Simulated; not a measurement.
# Sr2S3 at 3 levels of theory: results, times and hardware

Sr2S3 has 5 atoms, and is taken here with a charge of +1 and with spin multiplicity 2. A run at the PBE0-D4/def2-TZVP level (177 basis functions) finished in 9.5 s, on 4 threads of an Arm Neoverse V2. Every run below took under a minute.

Neighbour distances: Sr–Sr 3.59 Å, Sr–S 2.69 to 2.87 Å, S–S 2.21 Å. Single points, computed with an electronic-structure code. Settings: def2-TZVP (177 functions); unrestricted; no search from other starts; core potential. Hardware for each run: 4 threads of an Arm Neoverse V2.
- PBE-D4 (started from an earlier run): 4.4 s; energy −1255.53434 hartree
- r²SCAN-D4 (started from an earlier run): 13 s; energy −1255.98834 hartree
- PBE0-D4: 9.5 s; energy −1255.60688 hartree

No ratio to PBE-D4 is drawn for r²SCAN-D4 or PBE0-D4, because of different settings or a start from an earlier run.

The PBE0-D4 run was launched with `dft run in.yaml --threads 4 --pin off --events-out ev --progress --plain --max-ram 4787MiB`.

Times are wall-clock times, each measured once on a shared host, where other jobs can slow it. The program was a development build of December 2026, and later builds may differ in speed. The results hold for the settings shown, and need not be converged.
